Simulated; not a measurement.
# The cost of calculations on LiAlSi3H8

LiAlSi3H8 has 13 atoms, and is taken here as neutral and with spin multiplicity 1. A run at the r²SCAN-D4/def2-SVP level (121 basis functions) finished in 2.5 s, on 2 threads of an Intel Xeon at 2.7 GHz.

Neighbour distances include: Si–Si 2.35 Å, Al–Si 2.48 Å, Li–Si 2.60 Å, Li–Al 2.74 Å. No bond of normal length joins LiAlSi3H7 and H, which come within 2.12 Å. Single points, run with an electronic-structure code. Each run used 2 threads of an Intel Xeon at 2.7 GHz.

| Method | Basis | Energy (hartree) | Wall time | Notes |
| --- | --- | --- | --- | --- |
| r²SCAN-D4 | def2-SVP (121 functions) | −1122.65425 | 2.5 s | no search from other starts |
| HF | STO-3G (49 functions) | −1107.66791 | 0.37 s |  |

No ratio is drawn from the two times, since the runs differ in settings.

The r²SCAN-D4/def2-SVP run was launched with `dft run input.yaml --threads 2 --pin off --max-ram 4350MiB --events-out events.jsonl --progress --plain --runs-dir runs`.

Times are wall-clock times, each measured once on a host shared with other jobs, which makes it rough. The program was a development build of December 2026, and later builds may differ in speed. Unless noted, its times include a search for a lower state from other starts. The results hold for the settings shown, and need not be converged.
